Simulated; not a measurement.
# The cost of calculations on Ti3H2

Ti3H2 has 5 atoms, and is taken here as neutral and with spin multiplicity 3, which need not be its ground state. A run at the RPA@PBE/def2-TZVP level (147 basis functions) took 12 s, on 4 threads of an Arm Neoverse V1, building on an earlier run. Every run below took under five minutes.

Neighbour distances: Ti–Ti 2.48 to 2.70 Å, Ti–H 1.90 to 1.92 Å. Single points, run with an electronic-structure code. Settings: unrestricted; no search from other starts. Hardware for each run: 4 threads of an Arm Neoverse V1.

| Method | Basis | Energy (hartree) | Correlation energy (hartree) | Wall time | Notes |
| --- | --- | --- | --- | --- | --- |
| PBE-D4 | def2-TZVP (147 functions) | −2548.76654 | – | 16 s | started from an earlier run |
| revPBE-D4 | def2-TZVP (147 functions) | −2549.14830 | – | 15 s | started from an earlier run |
| r²SCAN-D4 | def2-TZVP (147 functions) | −2549.31586 | – | 46 s | started from an earlier run |
| HF | STO-3G (56 functions) | −2520.08581 | – | 1.8 s |  |
| B3LYP-D4 | def2-TZVP (147 functions) | −2549.44744 | – | 18 s | started from an earlier run |
| LC-ωPBE | def2-TZVP (147 functions) | −2548.81562 | – | 34 s | started from an earlier run |
| PBE0-D4 | def2-TZVP (147 functions) | −2548.78563 | – | 19 s | started from an earlier run |
| PBE-QIDH | def2-TZVP (147 functions) | −2548.33608 | – | 1.8 min | 15 frozen orbitals; started from an earlier run |
| RPA@PBE | def2-TZVP (147 functions) | −2547.72777 | −1.84219 | 12 s | 15 frozen orbitals; started from an earlier run |

No ratio to PBE-D4/def2-TZVP is drawn for the higher levels, because of a start from an earlier run. ⟨S²⟩ of the unrestricted determinant reaches 4.82, against 2.00 for a pure spin state.

The RPA@PBE/def2-TZVP run was launched with `dft run in.yaml --threads 4 --pin off --events-out ev --progress --plain --max-ram 3916MiB`.

Each time is the wall time of a single run on a host shared with other jobs, which makes it rough. The times of the program are those of a development build of December 2026. The results hold for the settings shown, and need not be converged.
